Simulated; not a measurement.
# Timings for P2SeS: r²SCAN, CCSD(T) and more

P2SeS (SMILES P1=[Se]=PS1) has 4 atoms, and is taken here as neutral and with spin multiplicity 1. A run at the CCSD(T)/def2-TZVP level (159 basis functions) finished in 26 s, on 2 threads of an Intel Xeon at 2.5 GHz (Skylake/Cascade Lake).

Neighbour distances: P–Se 2.23 Å, P–S 2.09 Å. Single points, run with an electronic-structure code. Each one ran with 2 threads of an Intel Xeon at 2.5 GHz (Skylake/Cascade Lake).

| Method | Basis | Energy (hartree) | Correlation energy (hartree) | HOMO–LUMO gap (eV) | Dipole (D) | Wall time | Notes |
| --- | --- | --- | --- | --- | --- | --- | --- |
| PBE0 | def2-TZVPD (189 functions) | −3481.84884 | – | 3.41 | 0.39 | 16 s | also forces |
| CCSD(T) | def2-TZVP (159 functions) | −3479.68951 | −0.80323 | – | – | 26 s | 24 frozen orbitals |

No ratio is drawn from the two times, since the runs differ in settings.

Another geometry was used too. Neighbour distances: P–Se 2.22 Å, P–S 2.10 Å. Single point, computed with an electronic-structure code. Settings: def2-SVP (86 functions); no search from other starts. r²SCAN-D4 took 2.4 s on 2 threads of an Intel Xeon at 2.5 GHz (Skylake/Cascade Lake). Result: energy −3481.77518 hartree, HOMO–LUMO gap 2.18 eV.

The CCSD(T)/def2-TZVP run was launched with `dft run input.yaml --threads 2 --pin off --max-ram 4350MiB --events-out events.jsonl --progress --plain --runs-dir runs`.

Times are wall-clock times, each measured once on a host shared with other jobs, which makes it rough. The times of the program are those of a development build of December 2026. Unless noted, its times include a search for a lower state from other starts. Results belong to these settings; their convergence is not shown here.
